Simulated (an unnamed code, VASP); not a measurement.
# CdSe2 at 2 levels of theory: results, times and hardware

The system is a crystal of composition CdSe2. A relaxation of cell and atoms at the r²SCAN+rVV10 level (6 atoms, 4×4×6 k mesh) took 39 min in VASP, with 1 MPI rank on an Intel Xeon Platinum 8259CL (Cascade Lake).

Starting cell: 6 atoms, space group P4_2/mnm, edges of 6.221, 6.221 and 4.080 Å, angles of 90°, 26.31 Å³ per atom. Relaxation of cell and atoms, run with VASP 6.6.1. Settings: plane waves to 550 eV with PAW (Cd, Se); a 4×4×6 k mesh; no spin polarisation. r²SCAN+rVV10 took 39 min with 1 MPI rank on an Intel Xeon Platinum 8259CL (Cascade Lake). Result: relaxed volume 26.94 Å³/atom, no gap.

The time of r²SCAN+rVV10 includes a first relaxation with PBE, which took 9.3 min.

Starting cell: 6 atoms, space group P1, edges of 6.330, 6.350 and 4.097 Å, angles of 89.5°, 89.9° and 90.4°, 27.45 Å³ per atom. Relaxation of cell and atoms, run with the unnamed code. Settings: plane waves to 420 eV with PAW; a 4×4×4 k mesh; no spin polarisation; PBEsol. Result: relaxed volume 31.70 Å³/atom, gap 1.09 eV.

Each step of the r²SCAN+rVV10 run was launched with `mpirun -np 1 vasp_std > vasp.out`.

Times are wall-clock times, each measured once on a host shared with other jobs, which makes it rough. The unnamed code was a development build of December 2026. Gaps are read on the k mesh, which can miss the band edges. The results hold for the settings shown, and need not be converged.
